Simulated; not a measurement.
# C3H6S at 11 levels of theory: results, times and hardware

C3H6S (SMILES C1CSC1) has 10 atoms, and is taken here as neutral and with spin multiplicity 1. A run at the CCSD(T)/cc-pVDZ level (90 basis functions) took 21 s, on 1 thread of an Arm Neoverse V1. Every run below took under five minutes.

Neighbour distances: C–S 1.83 Å, C–C 1.53 Å, C–H 1.09 Å. Single points, run with an electronic-structure code. Settings: cc-pVDZ (90 functions). Hardware for each run: 1 thread of an Arm Neoverse V1.

| Method | Energy (hartree) | Correlation energy (hartree) | HOMO–LUMO gap (eV) | Wall time | Notes |
| --- | --- | --- | --- | --- | --- |
| BLYP | −516.01416 | – | 4.44 | 7.5 s |  |
| SVWN5 | −513.61215 | – | 4.35 | 5.1 s |  |
| r²SCAN | −515.99796 | – | 4.91 | 14 s |  |
| HF | −514.60655 | – | 13.48 | 3.3 s |  |
| B3LYP | −516.11503 | – | 6.27 | 12 s |  |
| PBE0 | −515.82033 | – | 6.75 | 9.0 s |  |
| ωB97M-V | −516.00987 | – | 11.11 | 79 s |  |
| B2PLYP | −515.81653 | – | – | 14 s | 8 frozen orbitals |
| MP2 | −515.16054 | −0.55399 | – | 3.6 s | 8 frozen orbitals |
| RPA@PBE0 | −515.41760 | −0.82641 | – | 17 s | 8 frozen orbitals |
| CCSD(T) | −515.22900 | −0.62245 | – | 21 s | 8 frozen orbitals |

On like hardware and at like settings, r²SCAN took about 1.9 times as long as BLYP, and PBE0 about 1.2 times. No ratio to BLYP is drawn for some of the others, because of different settings or possibly different loads on the hosts. MP2 gives 89 % of the correlation energy of CCSD(T).

The CCSD(T) run was launched with `dft run job.yaml --threads 1 --pin off --max-ram 3480MiB --events-out events.jsonl --progress --plain --runs-dir runs`.

Times are wall-clock times, each measured once on a shared host, where other jobs can slow it. The times of the program are those of a development build of December 2026. Unless noted, its times include a search for a lower state from other starts. Results belong to these settings; their convergence is not shown here.
